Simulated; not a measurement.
# What HF and r²SCAN cost for CClGeMg

CClGeMg (SMILES [C]1[Cl]->[Mg][Ge]1) has 4 atoms, and is taken here as neutral and with spin multiplicity 2. A run at the r²SCAN-D4/def2-SVP level (82 basis functions) needed 3.9 s, on 2 threads of an Intel Xeon at 2.7 GHz. Every run below took under ten seconds.

Neighbour distances: Mg–Ge 2.47 Å, Ge–C 1.84 Å, Mg–Cl 2.56 Å, C–Cl 1.76 Å. Single points, computed with an electronic-structure code. Settings: unrestricted. Each run used 2 threads of an Intel Xeon at 2.7 GHz.

| Method | Basis | Energy (hartree) | Wall time | Notes |
| --- | --- | --- | --- | --- |
| r²SCAN-D4 | def2-SVP (82 functions) | −2774.65885 | 3.9 s | no search from other starts |
| HF | STO-3G (41 functions) | −2740.70495 | 3.9 s |  |

No ratio is drawn from the two times, since the runs differ in settings. ⟨S²⟩ of the unrestricted determinant reaches 2.19, against 0.75 for a pure spin state.

The r²SCAN-D4/def2-SVP run was launched with `dft run input.yaml --threads 2 --pin off --max-ram 4350MiB --events-out events.jsonl --progress --plain --runs-dir runs`.

Times are wall-clock times, each measured once on a host shared with other jobs, which makes it rough. The times of the program are those of a development build of December 2026. Unless noted, its times include a search for a lower state from other starts. The results hold for the settings shown, and need not be converged.
